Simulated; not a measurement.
How long does r²SCAN take for CH2MgOSn?

CH2MgOSn has 6 atoms, and is taken here as neutral and with spin multiplicity 1. A run at the r²SCAN-D4/def2-SVP level (82 basis functions) needed 1.5 s, on 2 threads of an Arm Neoverse V2.

Neighbour distances include: Sn–O 2.07 Å, Sn–C 2.11 Å, Mg–O 1.88 Å, Mg–C 2.09 Å. Single points, computed with an electronic-structure code. Each one ran with 2 threads of an Arm Neoverse V2.

Method     Basis                    Energy (hartree)  Wall time  Notes
r²SCAN-D4  def2-SVP (82 functions)  −528.67099        1.5 s      no search from other starts; core potential
HF         STO-3G (48 functions)    −6272.73187       0.34 s

No cost ratio is given, since the runs differ in settings.

The r²SCAN-D4/def2-SVP run was launched with:
    dft run input.yaml --threads 2 --pin off --max-ram 4350MiB --events-out events.jsonl --progress --plain --runs-dir runs

Each time is the wall time of a single run on a shared host, where other jobs can slow it. The times of the program are those of a development build of December 2026. Unless noted, its times include a search for a lower state from other starts. The results hold for the settings shown, and need not be converged.
